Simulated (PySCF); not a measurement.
What BP86 and ωB97X cost for C8H19BBr

C8H19BBr (SMILES CC(C)CC(C)C(C)[BH2-]Br) has 29 atoms, and is taken here with a charge of −1 and with spin multiplicity 1. A run at the ωB97X-D3(BJ)/ma-def2-SVP level (293 basis functions) took 47 s in PySCF, on 1 thread of an Intel Xeon Platinum 8488C (Sapphire Rapids). Every run below took under five minutes.

Neighbour distances include: B–Br 2.16 Å, C–C 1.53 to 1.55 Å, B–C 1.63 Å, C–H 1.10 to 1.11 Å. Single points, computed with PySCF 2.14.0 (with in-house routines). Settings: density fitting. Each one ran with 1 thread of an Intel Xeon Platinum 8488C (Sapphire Rapids).

Method        Basis                        Energy (hartree)  HOMO–LUMO gap (eV)  Wall time
BP86-D3(BJ)   cc-pVDZ (248 functions)      −2915.67014       4.60                66 s
ωB97X-D3(BJ)  ma-def2-SVP (293 functions)  −2915.00551       8.65                47 s

No cost ratio is given, since the runs differ in settings.

Each time is the wall time of a single run on a shared host, where other jobs can slow it. The results hold for the settings shown, and need not be converged.
